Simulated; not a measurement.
# How long does HSE06 take for CoB31P32?

The system is a supercell of composition CoB31P32. A run at the HSE06 level (64 atoms, 1×1×1 shifted k mesh) needed 2.3 min, on 7 threads of an Arm Neoverse V2.

Starting cell: 64 atoms, edges of 9.040 Å, angles of 90°, 11.54 Å³ per atom. Relaxation of the atoms, computed with an electronic-structure code. Further output: populations. Settings: plane waves to 420 eV with PAW; a 1×1×1 shifted k mesh; no spin polarisation; symmetry off. PBEsol took 31 s on 7 threads of an Arm Neoverse V2. Result: gap 0.78 eV.

Cell: 64 atoms, edges of 9.040 Å, angles of 90°, 11.54 Å³ per atom. Its atoms' positions may differ from those above. Single point with forces, populations and analysis of states, computed with an electronic-structure code. Settings: plane waves to 420 eV with PAW; a 1×1×1 shifted k mesh; no spin polarisation; symmetry off. HSE06 took 2.3 min on 7 threads of an Arm Neoverse V2. Result: largest force 0.398 eV/Å.

At one k point in this cell, the results of HSE06 may be off.

The HSE06 run was launched with `dft run in.yaml --threads 7 --pin off --max-ram 13300MiB --runs-dir r --events-out ev --progress --plain`.

Times are wall-clock times, each measured once on a host shared with other jobs, which makes it rough. The times of the program are those of a development build of December 2026. Gaps lie between the cell's highest filled and lowest empty level on the k mesh. The results hold for the settings shown, and need not be converged.
